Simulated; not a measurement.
What PBE and B3LYP cost for C14H16O2W

C14H16O2W has 33 atoms, and is taken here with a charge of −1 and with spin multiplicity 2. A run at the B3LYP-D4/def2-TZVP level (632 basis functions) needed 17 s, on one NVIDIA H100 GPU and 2 threads of an AMD EPYC 7R13 (Zen 3), building on an earlier run. Every run below took under a minute.

Neighbour distances: W–C 2.26 to 2.35 Å, C–O 1.37 to 1.42 Å, C–C 1.42 to 1.45 Å, C–H 1.10 to 1.11 Å. Single points, computed with an electronic-structure code. Settings: def2-TZVP (632 functions); unrestricted; no search from other starts; density fitting; core potential. Each one ran with one NVIDIA H100 GPU and 2 threads of an AMD EPYC 7R13 (Zen 3).

Method     Energy (hartree)  Wall time  Notes
PBE-D4     −760.11210        13 s       started from an earlier run
revPBE-D4  −760.87734        18 s       started from an earlier run
r²SCAN-D4  −760.54534        29 s       started from an earlier run
B3LYP-D4   −760.95340        17 s       started from an earlier run
PBE0-D4    −760.10322        25 s
ωB97X-V    −760.63645        41 s       started from an earlier run

No ratio to PBE-D4 is drawn for the higher levels, because of different settings or a start from an earlier run. The highest filled level lies above zero in at least one run, where the extra charge is then held only by the finite basis.

The B3LYP-D4 run was launched with:
    dft run in.yaml --threads 2 --pin off --events-out ev --progress --plain --max-ram 32768MiB --backend cuda --devices 0, --max-vram 18GiB

Each time is the wall time of a single run on a host shared with other jobs, which makes it rough. Other jobs may have used the GPU too. The times of the program are those of a development build of December 2026. Results belong to these settings; their convergence is not shown here.
